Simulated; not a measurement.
# C4H7BF2Se at 3 levels of theory: results, times and hardware

C4H7BF2Se (SMILES FB(F)C1CC[Se]C1) has 15 atoms, and is taken here as neutral and with spin multiplicity 1. A run at the CCSD(T)/def2-SVP level (165 basis functions) finished in 81 s, on 4 threads of an Arm Neoverse V2.

Neighbour distances include: C–Se 1.99 Å, B–F 1.32 to 1.33 Å, C–C 1.53 to 1.54 Å, B–C 1.57 Å. Single points, computed with an electronic-structure code. Each run used 4 threads of an Arm Neoverse V2.

| Method | Basis | Energy (hartree) | Correlation energy (hartree) | Wall time | Notes |
| --- | --- | --- | --- | --- | --- |
| MP2 | def2-TZVPP (363 functions) | −2780.78455 | −1.53997 | 13 s | 16 frozen orbitals |
| CCSD(T) | def2-SVP (165 functions) | −2779.82370 | −1.32533 | 81 s | 16 frozen orbitals |

No cost ratio is given, since the runs differ in settings.

Another geometry was used too. Neighbour distances include: C–Se 1.98 Å, B–F 1.32 Å, C–C 1.52 to 1.53 Å, B–C 1.59 Å. Single point, run with an electronic-structure code. Settings: def2-SVP (165 functions); no search from other starts. r²SCAN-D4 took 2.9 s on 4 threads of an Arm Neoverse V2. Result: energy −2782.08446 hartree.

The CCSD(T)/def2-SVP run was launched with `dft run input.yaml --threads 4 --pin off --max-ram 7830MiB --events-out events.jsonl --progress --plain --runs-dir runs`.

Times are wall-clock times, each measured once on a host shared with other jobs, which makes it rough. The times of the program are those of a development build of December 2026. Unless noted, its times include a search for a lower state from other starts. The results hold for the settings shown, and need not be converged.
